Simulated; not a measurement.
# SiN2H7Br at 2 levels of theory: results, times and hardware

SiN2H7Br has 11 atoms, and is taken here as neutral and with spin multiplicity 1. A geometry optimisation at the BHLYP-D4/def2-SVP level (113 basis functions) took 39 s, on 4 threads of an Arm Neoverse V1. Every run below took under five minutes.

Neighbour distances at the start: Si–N 1.71 Å, Br–H 1.49 Å, Si–H 1.47 to 1.48 Å, N–H 1.00 to 1.01 Å. No bond of normal length joins SiN2H6 and HBr, which come within 1.86 Å. Geometry optimisation, computed with an electronic-structure code. Settings: def2-SVP (113 functions). BHLYP-D4 took 39 s on 4 threads of an Arm Neoverse V1. Result: energy −2976.85401 hartree, dipole 1.76 D.

Neighbour distances at the start: Si–N 1.73 to 1.80 Å, Br–H 1.49 Å, Si–H 1.51 Å, N–H 1.02 to 1.03 Å. No bond of normal length joins SiN2H6 and HBr, which come within 2.31 Å. Geometry optimisation, computed with an electronic-structure code. Settings: def2-SVP (113 functions); unrestricted. PBE-D4 took 60 s on 4 threads of an Arm Neoverse N1. Result: energy −2976.26228 hartree, dipole 6.23 D.

The BHLYP-D4 run was launched with `dft run input.yaml --threads 4 --pin off --max-ram 5120MiB --backend cpu --events-out ev --progress --plain --runs-dir out`.

Each time is the wall time of a single run on a shared host, where other jobs can slow it. The times of the program are those of a development build of December 2026. Unless noted, its times include a search for a lower state from other starts. Results belong to these settings; their convergence is not shown here.
